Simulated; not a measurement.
TaGe: results and run times by method

TaGe has 2 atoms, and is taken here with a charge of +1 and with spin multiplicity 5, which need not be its ground state. A run at the CCSDT(Q)/def2-SVP level (64 basis functions) took 1.7 min, on 1 thread of an Arm Neoverse V2.

Neighbour distances: Ta–Ge 2.51 Å. Single points, computed with an electronic-structure code. Settings: core potential.

Method    Basis                       Energy (hartree)  Correlation energy (hartree)  Wall time  Hardware                                            Notes
PBE       def2-SVP (64 functions)     −2133.05717       –                             22 s       1 thread, Arm Neoverse V2                           unrestricted
B97M-V    def2-SVP (64 functions)     −2132.94905       –                             72 s       1 thread, Arm Neoverse V2                           unrestricted
r²SCAN    def2-SVP (64 functions)     −2133.35679       –                             72 s       1 thread, Arm Neoverse V2                           unrestricted
HF        def2-SVP (64 functions)     −2131.15366       –                             15 s       1 thread, Arm Neoverse V2                           unrestricted
B3LYP     def2-SVP (64 functions)     −2133.40175       –                             3.5 s      1 thread, Arm Neoverse V2                           unrestricted
PBE0      def2-SVP (64 functions)     −2133.06228       –                             4.0 s      1 thread, Arm Neoverse V2                           unrestricted
ωB97M-V   def2-SVP (64 functions)     −2133.12989       –                             23 s       1 thread, Arm Neoverse V2                           unrestricted
B2PLYP    def2-SVP (64 functions)     −2132.72973       –                             9.5 s      1 thread, Arm Neoverse V2                           18 frozen orbitals; unrestricted
RPA@PBE   def2-SVP (64 functions)     −2131.38306       −0.26550                      30 s       1 thread, Arm Neoverse V2                           18 frozen orbitals; unrestricted
RPA@PBE   def2-TZVPP (104 functions)  −2131.70795       −0.32005                      29 s       1 × NVIDIA H100 + 2 threads, AMD EPYC 7R13 (Zen 3)  18 frozen orbitals; unrestricted
CCSD(T)   def2-SVP (64 functions)     −2131.29933       −0.15671                      46 s       1 thread, Arm Neoverse V2                           18 frozen orbitals; restricted open-shell
CCSDT(Q)  def2-SVP (64 functions)     −2131.30181       −0.15919                      1.7 min    1 thread, Arm Neoverse V2                           18 frozen orbitals; restricted open-shell

No ratio to PBE/def2-SVP is drawn for the higher levels, because of different hardware or settings or searches for a lower state. ⟨S²⟩ of the unrestricted determinant reaches 6.54, against 6.00 for a pure spin state. CCSDT(Q)/def2-SVP lies 2.48 millihartree below CCSD(T)/def2-SVP. The T1 diagnostic reaches 0.060, so coupled cluster is less dependable here than usual.

The CCSDT(Q)/def2-SVP run was launched with:
    dft run in.yaml --threads 1 --pin off --events-out ev --progress --plain --max-ram 2393MiB

Each time is the wall time of a single run on a shared host, where other jobs can slow it. Other jobs may have used the GPU too. The times of the program are those of a development build of December 2026. Unless noted, its times include a search for a lower state from other starts. Results belong to these settings; their convergence is not shown here.
